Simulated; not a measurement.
# TiNiS2: results and run times by method

The system is a crystal of composition TiNiS2. A run at the r²SCAN level (4 atoms, 12×12×12 k mesh) took 2.4 min, on 1 thread of an AMD EPYC 7R43 (Zen 3). Every run below took under ten minutes.

Cell: 4 atoms, space group R3m, edges of 7.217 Å, angles of 30°, 20.79 Å³ per atom. Single points with forces and stress, run with an electronic-structure code. Settings: a 12×12×12 k mesh; no spin polarisation. Each run used 1 thread of an AMD EPYC 7R43 (Zen 3).

| Method | Basis | Gap (eV) | Pressure (GPa) | Largest force (eV/Å) | Wall time | Notes |
| --- | --- | --- | --- | --- | --- | --- |
| PBE | PAW, 420 eV | 0.19 | 0.0 | 0.008 | 5.0 min | also bands on a path, DOS, Bader charges, populations and fields on a grid |
| r²SCAN | PAW, 500 eV | 0.29 | −2.0 | 0.160 | 2.4 min |  |

No cost ratio is given, since the runs differ in settings.

The r²SCAN run was launched with `dft run input.yaml --threads 1 --pin off --max-ram 2560MiB --backend cpu --events-out ev --progress --plain --runs-dir out`.

Each time is the wall time of a single run on a shared host, where other jobs can slow it. The program was a development build of December 2026, and later builds may differ in speed. Gaps are read on the k mesh, which can miss the band edges. Results belong to these settings; their convergence is not shown here.
